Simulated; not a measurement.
# Timings for B8N8: PBE, CCSD(T) and more

B8N8 has 16 atoms, and is taken here as neutral and with spin multiplicity 1. A run at the CCSD(T)/def2-SVP level (224 basis functions) needed 4.4 s, on one NVIDIA H100 GPU and 2 threads of an AMD EPYC 7R13 (Zen 3), building on an earlier run. Every run below took under a minute.

Neighbour distances: B–N 1.30 to 1.55 Å, B–B 1.83 to 1.88 Å. Single points, computed with an electronic-structure code.

| Method | Basis | Energy (hartree) | Correlation energy (hartree) | HOMO–LUMO gap (eV) | Dipole (D) | Wall time | Hardware | Notes |
| --- | --- | --- | --- | --- | --- | --- | --- | --- |
| PBE-D4 | def2-TZVP (496 functions) | −636.55421 | – | 2.93 | 1.76 | 4.1 s | 1 × NVIDIA H100 + 2 threads, AMD EPYC 7R13 (Zen 3) | no search from other starts; density fitting; started from an earlier run; also forces |
| r²SCAN-D4 | def2-TZVP (496 functions) | −636.97728 | – | 3.38 | – | 4.6 s | 1 × NVIDIA H100 + 2 threads, AMD EPYC 7R13 (Zen 3) | no search from other starts; density fitting; started from an earlier run |
| HF | STO-3G (80 functions) | −625.19129 | – | 12.56 | – | 2.7 s | 2 threads, AMD EPYC 7R13 (Zen 3) | no search from other starts |
| B3LYP-D4 | def2-TZVP (496 functions) | −637.34948 | – | 4.70 | – | 4.0 s | 1 × NVIDIA H100 + 2 threads, AMD EPYC 7R13 (Zen 3) | no search from other starts; density fitting; started from an earlier run |
| PBE0-D3(BJ)-ATM | def2-TZVP (496 functions) | −636.58035 | – | – | – | 3.6 s | 1 × NVIDIA H100 + 2 threads, AMD EPYC 7R13 (Zen 3) | no search from other starts; density fitting |
| ωB97M-V | def2-TZVP (496 functions) | −637.18848 | – | 9.41 | – | 7.0 s | 1 × NVIDIA H100 + 2 threads, AMD EPYC 7R13 (Zen 3) | no search from other starts; density fitting; started from an earlier run |
| PBE-QIDH | STO-3G (80 functions) | −627.60390 | – | – | – | 15 s | 2 threads, AMD EPYC 7R13 (Zen 3) | 16 frozen orbitals; also forces |
| MP2 | def2-TZVP (496 functions) | −635.82715 | −2.29810 | – | – | 4.6 s | 1 × NVIDIA H100 + 2 threads, AMD EPYC 7R13 (Zen 3) | 16 frozen orbitals; no search from other starts; started from an earlier run |
| RPA@PBE | def2-TZVP (496 functions) | −636.85315 | −3.49869 | – | – | 9.5 s | 1 × NVIDIA H100 + 2 threads, AMD EPYC 7R13 (Zen 3) | 16 frozen orbitals; no search from other starts; started from an earlier run |
| CCSD(T) | def2-SVP (224 functions) | −634.84257 | −2.00427 | – | – | 4.4 s | 1 × NVIDIA H100 + 2 threads, AMD EPYC 7R13 (Zen 3) | 16 frozen orbitals; no search from other starts; started from an earlier run |

No ratio to PBE-D4/def2-TZVP is drawn for the higher levels, since the runs differ in hardware or settings.

The CCSD(T)/def2-SVP run was launched with `dft run in.yaml --threads 2 --pin off --events-out ev --progress --plain --max-ram 20480MiB --backend cuda --devices 0, --max-vram 18GiB`.

Times are wall-clock times, each measured once on a shared host, where other jobs can slow it. Other jobs may have used the GPU too. The program was a development build of December 2026, and later builds may differ in speed. Unless noted, its times include a search for a lower state from other starts. Results belong to these settings; their convergence is not shown here.
